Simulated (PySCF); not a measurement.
# Timings for CH3NO2Si: PBE, B3LYP and more

CH3NO2Si (SMILES N#C[SiH](O)O) has 8 atoms, and is taken here as neutral and with spin multiplicity 1. An NMR calculation at the B3LYP/pcSseg-2 level (229 basis functions) finished in 19 s in PySCF, on 1 thread of an Arm Neoverse V1. Every run below took under a minute.

Neighbour distances include: Si–O 1.64 to 1.65 Å, Si–C 1.87 Å, C–N 1.16 Å, Si–H 1.47 Å. NMR calculations, computed with PySCF 2.14.0 (with in-house routines). Settings: pcSseg-2 (229 functions); density fitting. Each one ran with 1 thread of an Arm Neoverse V1.
- BP86: 27 s; mean C shielding 53.5 ppm, mean H shielding 28.13 ppm, HOMO–LUMO gap 6.32 eV
- PBE: 27 s; mean C shielding 52.9 ppm, mean H shielding 28.07 ppm, HOMO–LUMO gap 6.25 eV
- B3LYP: 19 s; mean C shielding 50.5 ppm, mean H shielding 28.33 ppm, HOMO–LUMO gap 8.35 eV
- CAM-B3LYP: 23 s; mean C shielding 50.2 ppm, mean H shielding 28.22 ppm, HOMO–LUMO gap 11.36 eV
- PBE0: 16 s; mean C shielding 53.3 ppm, mean H shielding 28.15 ppm, HOMO–LUMO gap 8.86 eV

At the same numerical settings on the same kind of machine, B3LYP took about 0.72 times as long as PBE. A ratio under one can come from fewer iterations or a quieter host. No ratio to PBE is drawn for CAM-B3LYP or PBE0, because of possibly different loads on the hosts.

Times are wall-clock times, each measured once on a host shared with other jobs, which makes it rough. The results hold for the settings shown, and need not be converged.
